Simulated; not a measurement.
# Timings for FeP: PBE and r²SCAN

The system is a crystal of composition FeP. A run at the r²SCAN level (2 atoms, 18×18×18 k mesh) needed 14 s, on 1 thread of an Intel Xeon 6975P-C (Granite Rapids).

Cell: 2 atoms, space group R-3m, edges of 3.787 Å, angles of 41.8°, 10.90 Å³ per atom. Single points with forces and stress, computed with an electronic-structure code. Settings: an 18×18×18 k mesh; no spin polarisation. Hardware for each run: 1 thread of an Intel Xeon 6975P-C (Granite Rapids).

| Method | Basis | Gap (eV) | Pressure (GPa) | Wall time | Notes |
| --- | --- | --- | --- | --- | --- |
| PBE | PAW, 420 eV | none | 0.0 | 26 s | also bands on a path, DOS, Bader charges, populations and fields on a grid |
| r²SCAN | PAW, 500 eV | none | −5.6 | 14 s |  |

No ratio is drawn from the two times, since the runs differ in settings.

The r²SCAN run was launched with `dft run input.yaml --threads 1 --pin off --max-ram 2560MiB --backend cpu --events-out ev --progress --plain --runs-dir out`.

Times are wall-clock times, each measured once on a host shared with other jobs, which makes it rough. The times of the program are those of a development build of December 2026. The results hold for the settings shown, and need not be converged.
